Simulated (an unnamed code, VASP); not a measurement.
# What HSE06 cost for Hf8ZrS18

The system is a slab of composition Hf8ZrS18. A run at the HSE06+SOC level (27 atoms, 2×2×1 k mesh) took 3.7 min in the unnamed code, on one NVIDIA H100 GPU and 11 threads of an AMD EPYC 7R13 (Zen 3).

Cell: 27 atoms, edges of 10.804, 10.803 and 18.000 Å, angles of 90°, 90° and 120°. Single point with forces, populations and analysis of states, run with the unnamed code. Settings: plane waves to 420 eV with fully relativistic PAW; a 2×2×1 k mesh; noncollinear spin. HSE06+SOC took 3.7 min on one NVIDIA H100 GPU and 11 threads of an AMD EPYC 7R13 (Zen 3). Result: gap 1.92 eV, largest force 0.126 eV/Å.

The cell is the same as above. Single point with forces and stress, computed with VASP 6.6.1. Settings: plane waves to 400 eV with PAW (Hf_pv, S, Zr_sv); a 3×3×1 k mesh; no spin polarisation; PBEsol. Result: gap 1.12 eV, largest force 0.049 eV/Å.

The HSE06+SOC run was launched with `dft run in.yaml --threads 11 --pin off --max-ram 112100MiB --runs-dir r --events-out ev --progress --plain --backend cuda --devices 0, --max-vram 75GiB`.

Times are wall-clock times, each measured once on a shared host, where other jobs can slow it. Other jobs may have used the GPU too. The unnamed code was a development build of December 2026, and later builds may differ in speed. With spin, its times can include a search for a lower state. Gaps lie between the cell's highest filled and lowest empty level on the k mesh. Results belong to these settings; their convergence is not shown here.
